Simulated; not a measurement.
# MgSiNH2Br: results and run times by method

MgSiNH2Br (SMILES Br[Si]1=[NH+][MgH-]1) has 6 atoms, and is taken here as neutral and with spin multiplicity 1. A run at the r²SCAN-D4/def2-SVP level (92 basis functions) needed 3.9 s, on 2 threads of an Intel Xeon at 2.5 GHz (Skylake/Cascade Lake).

Neighbour distances include: Si–Br 2.38 Å, Mg–Si 2.57 Å, Si–N 1.66 Å, Mg–N 1.98 Å. Single points, computed with an electronic-structure code. Hardware for each run: 2 threads of an Intel Xeon at 2.5 GHz (Skylake/Cascade Lake).
- r²SCAN-D4 (def2-SVP, 92 functions; no search from other starts): 3.9 s; energy −3119.12466 hartree
- HF (STO-3G, 43 functions): 0.93 s; energy −3082.31797 hartree

No ratio is drawn from the two times, since the runs differ in settings.

The r²SCAN-D4/def2-SVP run was launched with `dft run input.yaml --threads 2 --pin off --max-ram 4350MiB --events-out events.jsonl --progress --plain --runs-dir runs`.

Times are wall-clock times, each measured once on a host shared with other jobs, which makes it rough. The times of the program are those of a development build of December 2026. Unless noted, its times include a search for a lower state from other starts. Results belong to these settings; their convergence is not shown here.
